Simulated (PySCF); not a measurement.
# C7H8GeO: results and run times by method

C7H8GeO (SMILES C#CC1=C([C](=C)[GeH3])C1O) has 17 atoms, and is taken here as neutral and with spin multiplicity 1. A run at the PBE0/def2-SVP level (184 basis functions) took 13 s in PySCF, on 1 thread of an Arm Neoverse V2. Every run below took under a minute.

Neighbour distances include: Ge–C 1.97 Å, C–O 1.41 Å, C–C 1.21 to 1.50 Å, Ge–H 1.49 to 1.50 Å. NMR calculation, computed with PySCF 2.14.0 (with in-house routines). Settings: pcSseg-1 (217 functions); density fitting; continuum solvent, acetone. mPW1PW91 took 34 s on 1 thread of an Arm Neoverse V2. Result: mean C shielding 73.5 ppm, mean H shielding 27.38 ppm, HOMO–LUMO gap 4.97 eV.

The geometry is the same as above. Single point, computed with PySCF 2.14.0 (with in-house routines). Settings: def2-SVP (184 functions); density fitting; continuum solvent, acetone. PBE0 took 13 s on 1 thread of an Arm Neoverse V2. Result: energy −2422.41974 hartree, HOMO–LUMO gap 4.98 eV, dipole 2.45 D.

Each time is the wall time of a single run on a shared host, where other jobs can slow it. The results hold for the settings shown, and need not be converged.
